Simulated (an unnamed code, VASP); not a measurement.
# LuBi2Sb3 at 2 levels of theory: results, times and hardware

The system is a crystal of composition LuBi2Sb3. A relaxation of cell and atoms at the r²SCAN+rVV10 level (6 atoms, 4×4×8 k mesh) needed 3.3 min in the unnamed code, on 2 threads of an Arm Neoverse V2.

Starting cell: 6 atoms, space group Cmmm, edges of 9.264, 9.264 and 3.344 Å, angles of 90°, 90° and 141.9°, 29.52 Å³ per atom. Relaxation of cell and atoms, run with the unnamed code. Settings: plane waves to 500 eV with PAW; a 4×4×8 k mesh; no spin polarisation. r²SCAN+rVV10 took 3.3 min on 2 threads of an Arm Neoverse V2. Result: relaxed volume 29.77 Å³/atom, no gap.

Starting cell: 6 atoms, space group Cmmm, edges of 6.402, 6.402 and 5.083 Å, angles of 90°, 90° and 118.5°, 30.53 Å³ per atom. Relaxation of cell and atoms, run with VASP 6.6.1. Settings: plane waves to 600 eV with PAW (Bi_d, Lu, Sb); a 4×4×4 k mesh; no spin polarisation; PBEsol. Result: relaxed volume 30.50 Å³/atom, no gap.

The r²SCAN+rVV10 run was launched with `dft run input.yaml --threads 2 --pin off --max-ram 2211MiB --backend cpu --events-out ev --progress --plain --runs-dir out`.

Times are wall-clock times, each measured once on a host shared with other jobs, which makes it rough. The unnamed code was a development build of December 2026, and later builds may differ in speed. The results hold for the settings shown, and need not be converged.
